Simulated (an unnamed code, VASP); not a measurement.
# Timings for Zr6InO16: PBE0

The system is a supercell of composition Zr6InO16 with a charge of −4 per cell. A run at the PBE0 level (23 atoms, 1×1×1 k mesh) needed 11 s in the unnamed code, on 8 threads of an Intel Xeon Platinum 8488C (Sapphire Rapids).

Starting cell: 23 atoms, edges of 7.358 Å, angles of 121°, 121° and 88.2°, 12.05 Å³ per atom. Relaxation of the atoms, run with VASP 6.6.1. Further output: populations. Settings: plane waves to 520 eV with PAW (In_d, O, Zr_sv); a 1×1×1 k mesh; spin-polarised; total moment held; PBE. Result: net moment 1.00 μB.

Cell: 23 atoms, edges of 7.358 Å, angles of 121°, 121° and 88.2°, 12.05 Å³ per atom. Its atoms' positions may differ from those above. Single point with forces, computed with the unnamed code. Settings: plane waves to 420 eV with PAW (an earlier set); a 1×1×1 k mesh; spin-polarised; total moment held. PBE0 took 11 s on 8 threads of an Intel Xeon Platinum 8488C (Sapphire Rapids). Result: gap 2.73 eV, largest force 0.977 eV/Å, net moment 1.00 μB.

At one k point in this cell, the results of PBE0 may be off. The forces show that the atoms are well away from equilibrium.

The PBE0 run was launched with `dft run input.yaml --threads 8 --pin off --max-ram 18841MiB --backend cpu --events-out ev --progress --plain --runs-dir out`.

Each time is the wall time of a single run on a shared host, where other jobs can slow it. The times of the unnamed code are those of a development build of December 2026. With spin, its times can include a search for a lower state. Gaps lie between the cell's highest filled and lowest empty level on the k mesh. The 1×1×1 mesh is coarse, and a denser one would cost more. Results belong to these settings; their convergence is not shown here.
